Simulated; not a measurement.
# CH6AlGaOSi: results and run times by method

CH6AlGaOSi (SMILES C[SiH2][Al]1[O][GaH]1) has 11 atoms, and is taken here as neutral and with spin multiplicity 1. A run at the CCSD(T)/def2-TZVPP level (278 basis functions) finished in 3.0 min, on 4 threads of an Intel Xeon Platinum 8488C (Sapphire Rapids). Every run below took under five minutes.

Neighbour distances include: Ga–Al 2.36 Å, Ga–O 1.89 Å, Al–Si 2.46 Å, Al–O 1.71 Å. Single points, run with an electronic-structure code. Hardware for each run: 4 threads of an Intel Xeon Platinum 8488C (Sapphire Rapids).

| Method | Basis | Energy (hartree) | Correlation energy (hartree) | HOMO–LUMO gap (eV) | Dipole (D) | Wall time | Notes |
| --- | --- | --- | --- | --- | --- | --- | --- |
| LDA | def2-TZVPP (278 functions) | −2567.65023 | – | 2.19 | – | 1.8 s |  |
| BLYP-D4 | def2-TZVPP (278 functions) | −2573.87506 | – | 2.25 | – | 2.4 s |  |
| B97M-V | def2-TZVPP (278 functions) | −2573.29838 | – | 2.50 | – | 8.0 s |  |
| r²SCAN-D4 | def2-TZVPP (278 functions) | −2573.69760 | – | 2.54 | 2.92 | 5.5 s | also forces |
| BHLYP-D4 | def2-TZVPP (278 functions) | −2573.73873 | – | 5.52 | – | 4.5 s |  |
| HSE06-D4 | def2-TZVPP (278 functions) | −2573.18545 | – | 3.15 | – | 4.7 s |  |
| PBE0-D4 | def2-TZVPP (278 functions) | −2573.20491 | – | 3.90 | – | 4.3 s |  |
| PBE-QIDH | def2-TZVPP (278 functions) | −2572.66722 | – | – | – | 8.0 s | 21 frozen orbitals |
| MP2 | def2-QZVPP (523 functions) | −2571.60842 | −1.12959 | – | – | 37 s | 21 frozen orbitals |
| RPA@PBE | def2-TZVPP (278 functions) | −2571.72447 | −1.39403 | – | – | 9.0 s | 21 frozen orbitals |
| CCSD(T) | def2-TZVPP (278 functions) | −2571.32817 | −0.91091 | – | – | 3.0 min | 21 frozen orbitals |

With matching settings and hardware, PBE-QIDH/def2-TZVPP took about 4.4 times as long as LDA/def2-TZVPP, RPA@PBE/def2-TZVPP about 5.0 times and CCSD(T)/def2-TZVPP about 100 times. No ratio to LDA/def2-TZVPP is drawn for r²SCAN-D4/def2-TZVPP or MP2/def2-QZVPP, since the runs differ in settings.

The CCSD(T)/def2-TZVPP run was launched with `dft run in.yaml --threads 4 --pin off --events-out ev --progress --plain --max-ram 10444MiB`.

Times are wall-clock times, each measured once on a shared host, where other jobs can slow it. The program was a development build of December 2026, and later builds may differ in speed. Unless noted, its times include a search for a lower state from other starts. Results belong to these settings; their convergence is not shown here.
